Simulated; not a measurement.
# The cost of calculations on Ga48O71

The system is a supercell of composition Ga48O71. A run at the HSE06 level (119 atoms, 1×1×1 shifted k mesh) finished in 53 s, on one NVIDIA GB200 GPU and 8 threads of an Arm Neoverse V2. Every run below took under five minutes.

Cell: 119 atoms, edges of 12.277, 9.142 and 11.621 Å, angles of 90°, 103.7° and 90°, 10.65 Å³ per atom. Single points with forces, populations and analysis of states, computed with an electronic-structure code. Settings: a 1×1×1 shifted k mesh; no spin polarisation; symmetry off.
- LDA (plane waves to 420 eV with PAW): 6.5 s on one NVIDIA H100 GPU and 4 threads of an AMD EPYC 7R13 (Zen 3); gap 2.49 eV, largest force 0.248 eV/Å
- PBE (plane waves to 420 eV with PAW): 7.6 s on one NVIDIA H100 GPU and 4 threads of an AMD EPYC 7R13 (Zen 3); gap 2.58 eV, largest force 0.176 eV/Å
- r²SCAN (plane waves to 500 eV with PAW): 10 s on one NVIDIA H100 GPU and 4 threads of an AMD EPYC 7R13 (Zen 3); gap 3.07 eV, largest force 0.135 eV/Å
- HSE06 (plane waves to 420 eV with PAW): 53 s on one NVIDIA GB200 GPU and 8 threads of an Arm Neoverse V2; gap 3.81 eV, largest force 0.241 eV/Å
- PBE0 (plane waves to 420 eV with PAW): 1.9 min on one NVIDIA H100 GPU and 4 threads of an AMD EPYC 7R13 (Zen 3); gap 4.53 eV, largest force 0.242 eV/Å

No ratio to PBE is drawn for r²SCAN, HSE06 or PBE0, because of different hardware or settings or a GPU on a shared host. From PBE to HSE06 the gap goes from 2.58 to 3.81 eV.

The HSE06 run was launched with `dft run in.yaml --threads 8 --pin off --max-ram 118750MiB --runs-dir r --events-out ev --progress --plain --backend cuda --devices 0, --max-vram 170GiB`.

Times are wall-clock times, each measured once on a host shared with other jobs, which makes it rough. Other jobs may have used the GPU too. The program was a development build of December 2026, and later builds may differ in speed. Gaps lie between the cell's highest filled and lowest empty level on the k mesh. The results hold for the settings shown, and need not be converged.
